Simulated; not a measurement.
# CH4CaSn at 2 levels of theory: results, times and hardware

CH4CaSn has 7 atoms, and is taken here as neutral and with spin multiplicity 3, which need not be its ground state. A run at the r²SCAN-D4/def2-SVP level (84 basis functions) took 6.6 s, on 1 thread of an Arm Neoverse V1. Every run below took under ten seconds.

Neighbour distances include: Ca–Sn 2.84 Å, Sn–C 2.18 Å, Ca–C 3.11 Å, Sn–H 2.04 Å. Single points, run with an electronic-structure code. Settings: unrestricted. Each run used 1 thread of an Arm Neoverse V1.

| Method | Basis | Energy (hartree) | Wall time | Notes |
| --- | --- | --- | --- | --- |
| r²SCAN-D4 | def2-SVP (84 functions) | −932.17286 | 6.6 s | no search from other starts; core potential |
| HF | STO-3G (49 functions) | −6672.79640 | 1.6 s |  |

No ratio is drawn from the two times, since the runs differ in settings.

The r²SCAN-D4/def2-SVP run was launched with `dft run input.yaml --threads 1 --pin off --max-ram 2610MiB --events-out events.jsonl --progress --plain --runs-dir runs`.

Times are wall-clock times, each measured once on a shared host, where other jobs can slow it. The times of the program are those of a development build of December 2026. Unless noted, its times include a search for a lower state from other starts. Results belong to these settings; their convergence is not shown here.
